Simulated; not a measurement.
# MgAu at 2 levels of theory: results, times and hardware

The system is a crystal of composition MgAu. A relaxation of cell and atoms at the r²SCAN level (2 atoms, 6×6×6 k mesh) needed 5.9 s, on 1 thread of a virtual AMD Turin (Zen 5). Every run below took under ten seconds.

Starting cell: 2 atoms, space group Fm-3m, edges of 3.669 Å, angles of 60°, 17.46 Å³ per atom. Relaxations of cell and atoms, computed with an electronic-structure code. Settings: a 6×6×6 k mesh; no spin polarisation.
- PBE (plane waves to 420 eV with PAW): 4.5 s on 1 thread of an Intel Xeon Platinum 8375C (Ice Lake); relaxed volume 21.03 Å³/atom, no gap
- r²SCAN (plane waves to 500 eV with PAW): 5.9 s on 1 thread of a virtual AMD Turin (Zen 5); relaxed volume 20.30 Å³/atom, no gap

No cost ratio is given, since the runs differ in hardware and settings.

The r²SCAN run was launched with `dft run input.yaml --threads 1 --pin off --max-ram 3072MiB --backend cpu --events-out ev --progress --plain --runs-dir out`.

Times are wall-clock times, each measured once on a host shared with other jobs, which makes it rough. The times of the program are those of a development build of December 2026. Results belong to these settings; their convergence is not shown here.
